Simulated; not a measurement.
# AlSi2H4OCl: results and run times by method

AlSi2H4OCl (SMILES [SiH2]=[SiH][O][AlH][Cl]) has 9 atoms, and is taken here as neutral and with spin multiplicity 1. A run at the r²SCAN-D4/def2-SVP level (106 basis functions) needed 2.5 s, on 2 threads of an Arm Neoverse V1.

Neighbour distances include: Al–Cl 2.02 Å, Si–Si 2.23 Å, Si–O 1.64 Å, Al–O 1.66 Å. Single points, computed with an electronic-structure code. Each run used 2 threads of an Arm Neoverse V1.
- r²SCAN-D4 (def2-SVP, 106 functions; no search from other starts): 2.5 s; energy −1358.71211 hartree
- HF (STO-3G, 45 functions): 0.24 s; energy −1341.01176 hartree

No cost ratio is given, since the runs differ in settings.

The r²SCAN-D4/def2-SVP run was launched with `dft run input.yaml --threads 2 --pin off --max-ram 4350MiB --events-out events.jsonl --progress --plain --runs-dir runs`.

Times are wall-clock times, each measured once on a shared host, where other jobs can slow it. The program was a development build of December 2026, and later builds may differ in speed. Unless noted, its times include a search for a lower state from other starts. The results hold for the settings shown, and need not be converged.
